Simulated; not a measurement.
# What HF and r²SCAN cost for BSi2H5O

BSi2H5O has 9 atoms, and is taken here as neutral and with spin multiplicity 1. A run at the r²SCAN-D4/def2-SVP level (89 basis functions) needed 1.7 s, on 2 threads of an Arm Neoverse V1.

Neighbour distances include: Si–Si 2.75 Å, Si–O 1.68 Å, B–Si 1.93 Å, Si–H 1.47 Å. Single points, run with an electronic-structure code. Each run used 2 threads of an Arm Neoverse V1.
- r²SCAN-D4 (def2-SVP, 89 functions; no search from other starts): 1.7 s; energy −681.67373 hartree
- HF (STO-3G, 33 functions): 0.14 s; energy −672.27906 hartree

No ratio is drawn from the two times, since the runs differ in settings.

The r²SCAN-D4/def2-SVP run was launched with `dft run input.yaml --threads 2 --pin off --max-ram 4350MiB --events-out events.jsonl --progress --plain --runs-dir runs`.

Times are wall-clock times, each measured once on a host shared with other jobs, which makes it rough. The times of the program are those of a development build of December 2026. Unless noted, its times include a search for a lower state from other starts. The results hold for the settings shown, and need not be converged.
